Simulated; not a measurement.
CBrCl2: results and run times by method

CBrCl2 has 4 atoms, and is taken here with a charge of +1 and with spin multiplicity 1. A run at the CCSD(T)/def2-TZVPP level (163 basis functions) needed 59 s, on 2 threads of an Arm Neoverse V2. Every run below took under a minute.

Neighbour distances: Br–Cl 2.20 Å, C–Br 1.79 Å, C–Cl 1.59 Å. Single points, computed with an electronic-structure code. Settings: def2-TZVPP (163 functions). Each one ran with 2 threads of an Arm Neoverse V2.

Method     Energy (hartree)  Correlation energy (hartree)  HOMO–LUMO gap (eV)  Wall time  Notes
PBE-D4     −3531.45410       –                             –                   1.9 s
r²SCAN-D4  −3532.14238       –                             –                   4.2 s
B3LYP-D4   −3532.29237       –                             –                   2.7 s
PBE0-D4    −3531.58675       –                             4.22                3.0 s
ωB97M-V    −3532.01747       –                             –                   8.5 s
CCSD(T)    −3529.71513       −0.89144                      –                   59 s       20 frozen orbitals

With matching settings and hardware, r²SCAN-D4 took about 2.2 times as long as PBE-D4, ωB97M-V about 4.4 times and CCSD(T) about 30 times.

The CCSD(T) run was launched with:
    dft run in.yaml --threads 2 --pin off --events-out ev --progress --plain --max-ram 4352MiB

Times are wall-clock times, each measured once on a shared host, where other jobs can slow it. The times of the program are those of a development build of December 2026. Unless noted, its times include a search for a lower state from other starts. The results hold for the settings shown, and need not be converged.
